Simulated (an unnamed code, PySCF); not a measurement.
C6H10 at 15 levels of theory: results, times and hardware

C6H10 (SMILES C=CCCC=C) has 16 atoms, and is taken here as neutral and with spin multiplicity 1. A run at the CCSD(T)/def2-TZVPP level (326 basis functions) took 11 s in the unnamed code, on one NVIDIA H100 GPU and 2 threads of an AMD EPYC 7R13 (Zen 3).

Neighbour distances: C–C 1.33 to 1.53 Å, C–H 1.08 to 1.10 Å. Single points, run with the unnamed code. Hardware for each run: one NVIDIA H100 GPU and 2 threads of an AMD EPYC 7R13 (Zen 3).

Method      Basis                       Energy (hartree)  Correlation energy (hartree)  HOMO–LUMO gap (eV)  Dipole (D)  Wall time  Notes
LDA         def2-TZVPP (326 functions)  −232.46849        –                             5.24                –           1.6 s
BLYP-D4     def2-TZVPP (326 functions)  −234.59606        –                             5.28                –           2.3 s
B97M-V      def2-TZVPP (326 functions)  −234.70532        –                             5.79                –           4.3 s
r²SCAN-D4   def2-TZVPP (326 functions)  −234.54799        –                             5.73                0.49        4.5 s      also forces
HSE06-D4    def2-TZVPP (326 functions)  −234.39531        –                             6.65                –           3.1 s
PBE0-D4     def2-TZVPP (326 functions)  −234.41073        –                             7.44                –           2.1 s
r²SCANh-D4  def2-TZVPP (326 functions)  −234.53941        –                             6.52                –           2.5 s
PBE-QIDH    def2-TZVPP (326 functions)  −234.36549        –                             –                   –           3.6 s      6 frozen orbitals
MP2         def2-QZVPP (642 functions)  −234.14305        −1.05875                      –                   –           6.0 s      6 frozen orbitals
RPA@PBE     def2-TZVPP (326 functions)  −234.68360        −1.66468                      –                   –           3.6 s      6 frozen orbitals
CCSD(T)     def2-TZVPP (326 functions)  −234.17297        −1.09929                      –                   –           11 s       6 frozen orbitals

No ratio to LDA/def2-TZVPP is drawn for the higher levels, because of different settings or a GPU on a shared host.

Another geometry was used too. Neighbour distances: C–C 1.32 to 1.54 Å, C–H 1.08 to 1.09 Å. Single points, run with PySCF 2.14.0. Settings: 6-31G* (104 functions). Each one ran with 1 thread of an Intel Xeon at 2.7 GHz.

Method   Energy (hartree)  Correlation energy (hartree)  HOMO–LUMO gap (eV)  Dipole (D)  Notes
PBE      −234.26211        –                             5.55                0.43
r²SCAN   −234.44037        –                             5.97                0.41
PBE0     −234.30669        –                             7.79                0.40
B2PLYP   −234.30086        –                             –                   –           6 frozen orbitals
CCSD(T)  −233.83415        −0.85327                      –                   –           6 frozen orbitals

The CCSD(T)/def2-TZVPP run was launched with:
    dft run in.yaml --threads 2 --pin off --events-out ev --progress --plain --max-ram 22528MiB --backend cuda --devices 0, --max-vram 18GiB

Times are wall-clock times, each measured once on a host shared with other jobs, which makes it rough. Other jobs may have used the GPU too. The unnamed code was a development build of December 2026, and later builds may differ in speed. Unless noted, its times include a search for a lower state from other starts. The results hold for the settings shown, and need not be converged.
